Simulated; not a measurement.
# Timings for Li2Cl2: PBE, CCSD(T) and more

Li2Cl2 has 4 atoms, and is taken here with a charge of +1 and with spin multiplicity 2. A run at the CCSD(T)/def2-TZVPP level (122 basis functions) took 19 s, on 4 threads of an Arm Neoverse N1, building on an earlier run. Every run below took under a minute.

Neighbour distances: Li–Cl 2.32 Å. Single points, computed with an electronic-structure code. Settings: unrestricted; no search from other starts. Each one ran with 4 threads of an Arm Neoverse N1.

| Method | Basis | Energy (hartree) | Correlation energy (hartree) | Wall time | Notes |
| --- | --- | --- | --- | --- | --- |
| BLYP-D4 | def2-TZVP (102 functions) | −935.35813 | – | 1.8 s | started from an earlier run |
| PBE-D4 | def2-TZVP (102 functions) | −934.93530 | – | 1.6 s | started from an earlier run |
| r²SCAN-D4 | def2-TZVP (102 functions) | −935.28847 | – | 3.9 s | started from an earlier run |
| HF | STO-3G (28 functions) | −923.81477 | – | 0.15 s |  |
| B3LYP-D4 | def2-TZVP (102 functions) | −935.40369 | – | 1.8 s | started from an earlier run |
| CAM-B3LYP-D4 | def2-TZVP (102 functions) | −935.35677 | – | 2.2 s | started from an earlier run |
| ωB97X-V | def2-TZVP (102 functions) | −935.20103 | – | 4.9 s | started from an earlier run |
| PBE-QIDH | def2-TZVP (102 functions) | −934.84420 | – | 2.7 s | 10 frozen orbitals; started from an earlier run |
| MP2 | def2-TZVP (102 functions) | −934.26866 | −0.43882 | 0.86 s | 10 frozen orbitals; started from an earlier run |
| RPA@PBE | def2-TZVP (102 functions) | −934.57313 | −0.77224 | 2.1 s | 10 frozen orbitals; started from an earlier run |
| CCSD(T) | def2-TZVPP (122 functions) | −934.33966 | −0.50859 | 19 s | 10 frozen orbitals; started from an earlier run |

No ratio to PBE-D4/def2-TZVP is drawn for the higher levels, because of different settings or a start from an earlier run.

The CCSD(T)/def2-TZVPP run was launched with `dft run in.yaml --threads 4 --pin off --events-out ev --progress --plain --max-ram 3916MiB`.

Each time is the wall time of a single run on a shared host, where other jobs can slow it. The program was a development build of December 2026, and later builds may differ in speed. The results hold for the settings shown, and need not be converged.
